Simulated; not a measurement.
# Timings for SiHSeO2F: HF and r²SCAN

SiHSeO2F has 6 atoms, and is taken here as neutral and with spin multiplicity 3, which need not be its ground state. A run at the r²SCAN-D4/def2-SVP level (97 basis functions) needed 6.9 s, on 1 thread of an Arm Neoverse V2. Every run below took under ten seconds.

Neighbour distances: Se–O 1.64 Å, Si–F 1.62 Å, Si–O 1.52 to 1.82 Å, Si–H 1.44 Å. Single points, computed with an electronic-structure code. Settings: unrestricted. Each one ran with 1 thread of an Arm Neoverse V2.

| Method | Basis | Energy (hartree) | Wall time | Notes |
| --- | --- | --- | --- | --- |
| r²SCAN-D4 | def2-SVP (97 functions) | −2941.22420 | 6.9 s | no search from other starts |
| HF | STO-3G (43 functions) | −2905.39597 | 2.6 s |  |

No ratio is drawn from the two times, since the runs differ in settings.

The r²SCAN-D4/def2-SVP run was launched with `dft run input.yaml --threads 1 --pin off --max-ram 2610MiB --events-out events.jsonl --progress --plain --runs-dir runs`.

Each time is the wall time of a single run on a host shared with other jobs, which makes it rough. The program was a development build of December 2026, and later builds may differ in speed. Unless noted, its times include a search for a lower state from other starts. The results hold for the settings shown, and need not be converged.
